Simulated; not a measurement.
# What r²SCAN and HSE06 cost for RuSi54

The system is a supercell of composition RuSi54 with a charge of +1 per cell. A run at the HSE06 level (55 atoms, 1×1×1 shifted k mesh) took 5.0 min, on 8 threads of an Intel Xeon Platinum 8488C (Sapphire Rapids), building on an earlier run. Every run below took under ten minutes.

Cell: 55 atoms, edges of 11.603 Å, angles of 60°, 20.08 Å³ per atom. Single points with forces, run with an electronic-structure code. Settings: spin-polarised; total moment held. Hardware for each run: 8 threads of an Intel Xeon Platinum 8488C (Sapphire Rapids).

| Method | Basis | k mesh | Gap (eV) | Largest force (eV/Å) | Net moment (μB) | Wall time | Notes |
| --- | --- | --- | --- | --- | --- | --- | --- |
| r²SCAN | PAW (an earlier set), 500 eV | 2×2×2 shifted | 0.03 | 0.142 | 1.00 | 79 s |  |
| HSE06 | PAW (an earlier set), 420 eV | 1×1×1 shifted | – | 0.290 | – | 5.0 min | started from an earlier run; also populations, field gradients and analysis of states |

No ratio is drawn from the two times, since the runs differ in settings. At one k point in this cell, the results of HSE06 may be off.

The HSE06 run was launched with `dft run input.yaml --threads 8 --pin off --max-ram 18841MiB --backend cpu --events-out ev --progress --plain --runs-dir out`.

Times are wall-clock times, each measured once on a shared host, where other jobs can slow it. The times of the program are those of a development build of December 2026. With spin, its times can include a search for a lower state. Gaps lie between the cell's highest filled and lowest empty level on the k mesh. Results belong to these settings; their convergence is not shown here.
